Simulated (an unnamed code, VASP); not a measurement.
# What PBEsol and HSE06 cost for Be8Se5S3

The system is a periodic cell of composition Be8Se5S3. A run at the HSE06 level (64 atoms, 1×1×1 k mesh) needed 17 min in VASP, with 1 MPI rank on an AMD EPYC 7R13 (Zen 3).

Cell: 64 atoms, space group P1, edges of 10.040 Å, angles of 90°, 15.81 Å³ per atom. Single points with forces and stress, run with VASP 6.6.1. Settings: no spin polarisation.
- PBEsol (plane waves to 500 eV with PAW (Be, S, Se); 1×1×1 shifted mesh; symmetry off): 5.8 min with 1 MPI rank on an Intel Xeon 6975P-C (Granite Rapids); gap 3.26 eV, pressure 0.2 GPa, largest force 0.020 eV/Å
- HSE06 (plane waves to 520 eV with PAW (Be, S, Se); 1×1×1 mesh; PRECFOCK = Fast): 17 min with 1 MPI rank on an AMD EPYC 7R13 (Zen 3); gap 3.41 eV, pressure 1.3 GPa, largest force 0.094 eV/Å

No cost ratio is given, since the runs differ in hardware and settings. The time of HSE06 includes a first step with PBE, which took 4.2 min.

The cell is the same as above. Single point with forces, populations and analysis of states, computed with the unnamed code. Settings: plane waves to 420 eV with PAW; a 1×1×1 k mesh; no spin polarisation. HSE06 result: gap 3.40 eV, largest force 0.092 eV/Å.

Each step of the HSE06 (VASP) run was launched with `mpirun -np 1 vasp_gam > vasp.out`.

Times are wall-clock times, each measured once on a host shared with other jobs, which makes it rough. The unnamed code was a development build of December 2026. Gaps are read on the k mesh, which can miss the band edges. Results belong to these settings; their convergence is not shown here.
